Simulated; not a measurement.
# The cost of calculations on CH4AlFO2

CH4AlFO2 has 9 atoms, and is taken here as neutral and with spin multiplicity 1. A geometry optimisation at the B3LYP/def2-SVP level (94 basis functions) took 34 s, on 2 threads of an Arm Neoverse V1. Every run below took under a minute.

Neighbour distances at the start include: Al–F 1.81 Å, Al–O 1.78 to 1.87 Å, C–O 1.39 Å, O–H 1.04 Å. Geometry optimisation, run with an electronic-structure code. Settings: def2-SVP (94 functions). B3LYP took 34 s on 2 threads of an Arm Neoverse V1. Result: energy −533.12133 hartree, dipole 1.64 D.

Neighbour distances at the start include: Al–F 1.73 Å, Al–O 1.68 to 1.84 Å, C–O 1.57 Å, O–H 0.97 Å. Geometry optimisation, run with an electronic-structure code. Settings: 6-31G* (87 functions); unrestricted. LDA took 11 s on 2 threads of an AMD EPYC 7B13 (Zen 3). Result: energy −530.22060 hartree, dipole 0.96 D.

The B3LYP/def2-SVP run was launched with `dft run input.yaml --threads 2 --pin off --max-ram 3072MiB --backend cpu --events-out ev --progress --plain --runs-dir out`.

Times are wall-clock times, each measured once on a host shared with other jobs, which makes it rough. The times of the program are those of a development build of December 2026. Unless noted, its times include a search for a lower state from other starts. Results belong to these settings; their convergence is not shown here.
